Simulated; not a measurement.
C4H5NOS: results and run times by method

C4H5NOS (SMILES On1ccc(S)c1) has 12 atoms, and is taken here as neutral and with spin multiplicity 1. A run at the CCSD(T)/def2-SVP level (127 basis functions) took 43 s, on 2 threads of an Intel Xeon at 2.5 GHz (Skylake/Cascade Lake). Every run below took under a minute.

Neighbour distances include: C–S 1.77 Å, N–O 1.38 Å, C–N 1.37 to 1.38 Å, C–C 1.39 to 1.43 Å. Single points, computed with an electronic-structure code. Each one ran with 2 threads of an Intel Xeon at 2.5 GHz (Skylake/Cascade Lake).

Method   Basis                       Energy (hartree)  Correlation energy (hartree)  Wall time  Notes
MP2      def2-TZVPP (298 functions)  −682.50717        −1.25538                      28 s       11 frozen orbitals
CCSD(T)  def2-SVP (127 functions)    −681.88115        −1.09148                      43 s       11 frozen orbitals

No cost ratio is given, since the runs differ in settings.

Another geometry was used too. Neighbour distances include: C–S 1.76 Å, N–O 1.38 Å, C–N 1.35 to 1.36 Å, C–C 1.37 to 1.41 Å. Single point, computed with an electronic-structure code. Settings: def2-SVP (127 functions); no search from other starts. r²SCAN-D4 took 4.8 s on 2 threads of an Intel Xeon at 2.5 GHz (Skylake/Cascade Lake). Result: energy −683.00143 hartree, HOMO–LUMO gap 4.81 eV.

The CCSD(T)/def2-SVP run was launched with:
    dft run input.yaml --threads 2 --pin off --max-ram 5220MiB --events-out events.jsonl --progress --plain --runs-dir runs

Times are wall-clock times, each measured once on a shared host, where other jobs can slow it. The times of the program are those of a development build of December 2026. Unless noted, its times include a search for a lower state from other starts. The results hold for the settings shown, and need not be converged.
